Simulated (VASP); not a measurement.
# TbS at 3 levels of theory: results, times and hardware

The system is a crystal of composition TbS. A run at the r²SCAN+U level (2 atoms, 5×5×5 k mesh) took 5.8 min in VASP, with 1 MPI rank on an AMD EPYC 7R43 (Zen 3). Every run below took under ten minutes.

Cell: 2 atoms, space group F-43m, edges of 4.285 Å, angles of 60°, 27.81 Å³ per atom. Single points, run with VASP 6.6.1.

| Method | Basis | k mesh | Gap (eV) | Pressure (GPa) | Net moment (μB) | Wall time | Hardware | Notes |
| --- | --- | --- | --- | --- | --- | --- | --- | --- |
| LDA+U | PAW (S, Tb), 520 eV | 5×5×5 | none | 0.5 | – | 44 s | 1 MPI rank, Intel Xeon Platinum 8175M (Skylake) | U = 8 eV on Tb; no spin polarisation |
| PBE | PAW (S, Tb), 600 eV | 8×8×8 | none | 4.8 | 5.73 | 7.1 min | 1 MPI rank, Intel Xeon (Emerald Rapids) | spin-polarised; also populations |
| r²SCAN+U | PAW (S, Tb), 520 eV | 5×5×5 | none | 3.2 | 6.55 | 5.8 min | 1 MPI rank, AMD EPYC 7R43 (Zen 3) | U = 8 eV on Tb; spin-polarised; also populations |

No ratio to PBE is drawn for r²SCAN+U, since the runs differ in hardware and settings.

The r²SCAN+U run was launched with `mpirun -np 1 vasp_std > vasp.out`.

Each time is the wall time of a single run on a shared host, where other jobs can slow it. Some runs may not have reached the lowest state. Results belong to these settings; their convergence is not shown here.
